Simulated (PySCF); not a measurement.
# The cost of calculations on C5H7F

C5H7F (SMILES CCC1=C(F)C1) has 13 atoms, and is taken here as neutral and with spin multiplicity 1. An NMR calculation at the PBE0/pcSseg-1 level (137 basis functions) took 12 s in PySCF, on 1 thread of an Arm Neoverse V1. Every run below took under a minute.

Neighbour distances: C–F 1.32 Å, C–C 1.29 to 1.53 Å, C–H 1.08 to 1.09 Å. NMR calculations, computed with PySCF 2.14.0 (with in-house routines). Settings: pcSseg-1 (137 functions); density fitting.
- KT2: 37 s on 1 thread of an Intel Xeon at 2.7 GHz; mean C shielding 128.6 ppm, mean H shielding 29.87 ppm, HOMO–LUMO gap 5.44 eV
- PBE0 (also field gradients): 12 s on 1 thread of an Arm Neoverse V1; mean C shielding 128.4 ppm, mean H shielding 30.00 ppm, HOMO–LUMO gap 7.64 eV

No cost ratio is given, since the runs differ in hardware and settings.

Each time is the wall time of a single run on a host shared with other jobs, which makes it rough. The results hold for the settings shown, and need not be converged.
